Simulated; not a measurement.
# MgSi18N24 at 2 levels of theory: results, times and hardware

The system is a supercell of composition MgSi18N24. A run at the HSE06 level (43 atoms, 1×1×1 shifted k mesh) finished in 38 s, on 7 threads of an Arm Neoverse V2. Every run below took under a minute.

Cell: 43 atoms, edges of 7.625, 7.625 and 8.731 Å, angles of 90°, 90° and 120°, 10.22 Å³ per atom. Single point with forces, populations and analysis of states, computed with an electronic-structure code. Settings: plane waves to 500 eV with PAW; a 1×1×1 shifted k mesh; no spin polarisation; symmetry off. r²SCAN took 15 s on one NVIDIA H100 GPU and 2 threads of an AMD EPYC 7R13 (Zen 3). Result: gap 3.13 eV, largest force 0.239 eV/Å.

Cell: 43 atoms, edges of 7.625, 7.625 and 8.731 Å, angles of 90°, 90° and 120°, 10.22 Å³ per atom. Its atoms' positions may differ from those above. Single point with forces, populations and analysis of states, run with an electronic-structure code. Settings: plane waves to 420 eV with PAW; a 1×1×1 shifted k mesh; no spin polarisation; symmetry off. HSE06 took 38 s on 7 threads of an Arm Neoverse V2. Result: gap 3.07 eV, largest force 0.300 eV/Å.

The HSE06 run was launched with `dft run in.yaml --threads 7 --pin off --max-ram 13300MiB --runs-dir r --events-out ev --progress --plain`.

Each time is the wall time of a single run on a host shared with other jobs, which makes it rough. Other jobs may have used the GPU too. The times of the program are those of a development build of December 2026. Gaps lie between the cell's highest filled and lowest empty level on the k mesh. The 1×1×1 mesh is coarse, and a denser one would cost more. The results hold for the settings shown, and need not be converged.
